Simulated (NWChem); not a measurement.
# Timings for CH6NOSi: HF and B3LYP

CH6NOSi (SMILES CO[SiH2][NH]) has 10 atoms, and is taken here as neutral and with spin multiplicity 2. A run at the B3LYP/6-31G* level (76 basis functions) finished in 2.1 min in NWChem, on 1 thread of an Intel Xeon Platinum 8259CL (Cascade Lake). Every run below took under five minutes.

Neighbour distances include: Si–O 1.64 Å, Si–N 1.74 Å, C–O 1.41 Å, Si–H 1.48 to 1.49 Å. Single points with forces, run with NWChem 7.3.0. Settings: unrestricted. Hardware for each run: 1 thread of an Intel Xeon Platinum 8259CL (Cascade Lake).

| Method | Basis | Energy (hartree) | Dipole (D) | Wall time | Notes |
| --- | --- | --- | --- | --- | --- |
| HF | 3-21G (52 functions) | −457.12053 | 2.71 | 6.9 s |  |
| B3LYP | 6-31G* (76 functions) | −461.15549 | 2.24 | 2.1 min | Cartesian functions |

No cost ratio is given, since the runs differ in settings.

The B3LYP/6-31G* run was launched with `python run.py`.

Each time is the wall time of a single run on a host shared with other jobs, which makes it rough. Results belong to these settings; their convergence is not shown here.
